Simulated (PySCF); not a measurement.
C6H9N3 at 2 levels of theory: results, times and hardware

C6H9N3 (SMILES C=Cn1cc(CC)nn1) has 18 atoms, and is taken here as neutral and with spin multiplicity 1. An NMR calculation at the CAM-B3LYP/ANO-RCC-VDZP level (171 basis functions) took 82 s in PySCF, on 1 thread of an Arm Neoverse V1.

Neighbour distances: N–N 1.27 to 1.34 Å, C–N 1.36 to 1.39 Å, C–C 1.32 to 1.53 Å, C–H 1.07 to 1.09 Å. NMR calculations, run with PySCF 2.14.0 (with in-house routines). Settings: density fitting. Each run used 1 thread of an Arm Neoverse V1.

Method     Basis                         Mean C shielding (ppm)  Mean H shielding (ppm)  HOMO–LUMO gap (eV)  Wall time  Notes
B97-D      STO-3G (54 functions)         154.9                   29.45                   3.91                11 s
CAM-B3LYP  ANO-RCC-VDZP (171 functions)  97.7                    27.80                   8.48                82 s       continuum solvent, cyclohexane; also field gradients

No ratio is drawn from the two times, since the runs differ in settings.

Each time is the wall time of a single run on a host shared with other jobs, which makes it rough. The results hold for the settings shown, and need not be converged.
